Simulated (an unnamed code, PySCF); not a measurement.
# How long does M06-2X take for C3H9Si?

C3H9Si (SMILES [CH2][SiH2]CC) has 13 atoms, and is taken here as neutral and with spin multiplicity 2. A run at the M06-2X/def2-TZVP level (184 basis functions) took 29 s in PySCF, on 1 thread of an Arm Neoverse V2.

Neighbour distances: Si–C 1.84 to 1.92 Å, C–C 1.52 Å, Si–H 1.47 Å, C–H 1.08 to 1.09 Å. Single points, run with the unnamed code. Settings: unrestricted. Each one ran with 2 threads of an Arm Neoverse V2.
- r²SCAN-D4 (def2-SVP, 105 functions; no search from other starts): energy −408.88778 hartree
- HF (STO-3G, 33 functions): energy −403.03599 hartree

Another geometry was used too. Neighbour distances: Si–C 1.85 to 1.89 Å, C–C 1.53 Å, Si–H 1.50 Å, C–H 1.10 Å. Single point, computed with PySCF 2.14.0 (with in-house routines). Settings: def2-TZVP (184 functions); unrestricted; density fitting. M06-2X took 29 s on 1 thread of an Arm Neoverse V2. Result: energy −409.13213 hartree, dipole 0.78 D.

The r²SCAN-D4/def2-SVP run was launched with `dft run input.yaml --threads 2 --pin off --max-ram 4350MiB --events-out events.jsonl --progress --plain --runs-dir runs`.

Times are wall-clock times, each measured once on a host shared with other jobs, which makes it rough. The results hold for the settings shown, and need not be converged.
